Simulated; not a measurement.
# How long does RPA@PBE take for Na4Cl4?

Na4Cl4 has 8 atoms, and is taken here with a charge of −1 and with spin multiplicity 2. A run at the RPA@PBE/def2-SVPD level (180 basis functions) took 7.5 s, on 4 threads of an AMD EPYC 9B14, building on an earlier run. Every run below took under a minute.

Neighbour distances: Na–Cl 2.58 to 2.75 Å, Na–Na 3.52 to 3.59 Å. Single points, computed with an electronic-structure code. Settings: unrestricted; no search from other starts. Each one ran with 4 threads of an AMD EPYC 9B14.

| Method | Basis | Energy (hartree) | Correlation energy (hartree) | Wall time | Notes |
| --- | --- | --- | --- | --- | --- |
| PBE-D4 | def2-TZVPD (324 functions) | −2489.31760 | – | 11 s | started from an earlier run; also forces |
| revPBE-D4 | def2-TZVPD (324 functions) | −2490.03374 | – | 11 s | started from an earlier run |
| B97M-V | def2-TZVPD (324 functions) | −2489.90117 | – | 40 s | started from an earlier run |
| r²SCAN-D4 | def2-TZVPD (324 functions) | −2490.30154 | – | 20 s | started from an earlier run |
| HF | STO-3G (72 functions) | −2458.00804 | – | 0.50 s |  |
| PBE0-D4 | def2-TZVPD (324 functions) | −2489.52832 | – | 18 s | started from an earlier run |
| r²SCANh-D4 | def2-TZVPD (324 functions) | −2490.28572 | – | 27 s | started from an earlier run |
| MP2 | def2-SVPD (180 functions) | −2485.81554 | −0.64691 | 4.8 s | 24 frozen orbitals; started from an earlier run |
| RPA@PBE | def2-SVPD (180 functions) | −2486.17393 | −1.04798 | 7.5 s | 24 frozen orbitals; started from an earlier run |

No ratio to PBE-D4/def2-TZVPD is drawn for the higher levels, since the runs differ in settings. The highest filled level lies above zero in at least one run, where the extra charge is then held only by the finite basis.

The RPA@PBE/def2-SVPD run was launched with `dft run in.yaml --threads 4 --pin off --events-out ev --progress --plain --max-ram 4787MiB`.

Times are wall-clock times, each measured once on a shared host, where other jobs can slow it. The program was a development build of December 2026, and later builds may differ in speed. The results hold for the settings shown, and need not be converged.
